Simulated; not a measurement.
# TiZn2Se4: results and run times by method

The system is a crystal of composition TiZn2Se4. A relaxation of cell and atoms at the r²SCAN+rVV10 level (7 atoms, 6×6×6 k mesh) took 2.8 min, on 4 threads of an Arm Neoverse V1. Every run below took under ten minutes.

Starting cell: 7 atoms, space group I4/mmm, edges of 5.754 Å, angles of 105.8°, 105.8° and 117.1°, 20.67 Å³ per atom. Relaxation of cell and atoms, run with an electronic-structure code. Settings: plane waves to 500 eV with PAW; a 6×6×6 k mesh; no spin polarisation. r²SCAN+rVV10 took 2.8 min on 4 threads of an Arm Neoverse V1. Result: relaxed volume 21.96 Å³/atom, no gap.

Starting cell: 7 atoms, edges of 5.766, 5.678 and 5.645 Å, angles of 104.8°, 106.2° and 117.3°, 20.12 Å³ per atom. Relaxation of cell and atoms, computed with an electronic-structure code. Settings: plane waves to 420 eV with PAW; a 4×4×4 k mesh; no spin polarisation. PBEsol took 5.7 min on 4 threads of an Arm Neoverse V1. Result: relaxed volume 26.10 Å³/atom, gap 1.43 eV.

The r²SCAN+rVV10 run was launched with `dft run input.yaml --threads 4 --pin off --max-ram 4608MiB --backend cpu --events-out ev --progress --plain --runs-dir out`.

Times are wall-clock times, each measured once on a shared host, where other jobs can slow it. The times of the program are those of a development build of December 2026. Gaps are read on the k mesh, which can miss the band edges. Results belong to these settings; their convergence is not shown here.
